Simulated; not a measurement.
C11H13OTi at 4 levels of theory: results, times and hardware

C11H13OTi has 26 atoms, and is taken here with a charge of −1 and with spin multiplicity 3, which need not be its ground state. A run at the PBE0-D4/def2-TZVP level (495 basis functions) finished in 19 s, on one NVIDIA H100 GPU and 2 threads of an AMD EPYC 7R13 (Zen 3).

Neighbour distances include: Ti–O 1.83 Å, Ti–C 2.36 to 2.43 Å, C–O 1.38 Å, C–C 1.42 Å. Single points, run with an electronic-structure code. Settings: def2-TZVP (495 functions); unrestricted; no search from other starts; density fitting. Hardware for each run: one NVIDIA H100 GPU and 2 threads of an AMD EPYC 7R13 (Zen 3).

Method   Energy (hartree)  Wall time  Notes
BLYP-D4  −1351.79466       13 s       started from an earlier run
PBE-D4   −1351.10746       17 s       started from an earlier run
PBE0-D4  −1351.16518       19 s

No ratio to PBE-D4 is drawn for PBE0-D4, since the runs differ in settings. The highest filled level lies above zero in at least one run, where the extra charge is then held only by the finite basis.

The starting geometry is the same as above. Geometry optimisation, computed with an electronic-structure code. Settings: def2-SVP (264 functions); unrestricted; no search from other starts. r²SCAN-D4 took 3.7 min on one NVIDIA H100 GPU and 2 threads of an AMD EPYC 7R13 (Zen 3). Result: energy −1350.99330 hartree.

The highest filled level lies above zero in at least one run, where the extra charge is then held only by the finite basis.

The PBE0-D4/def2-TZVP run was launched with:
    dft run in.yaml --threads 2 --pin off --events-out ev --progress --plain --max-ram 32768MiB --backend cuda --devices 0, --max-vram 18GiB

Each time is the wall time of a single run on a host shared with other jobs, which makes it rough. Other jobs may have used the GPU too. The times of the program are those of a development build of December 2026. Results belong to these settings; their convergence is not shown here.
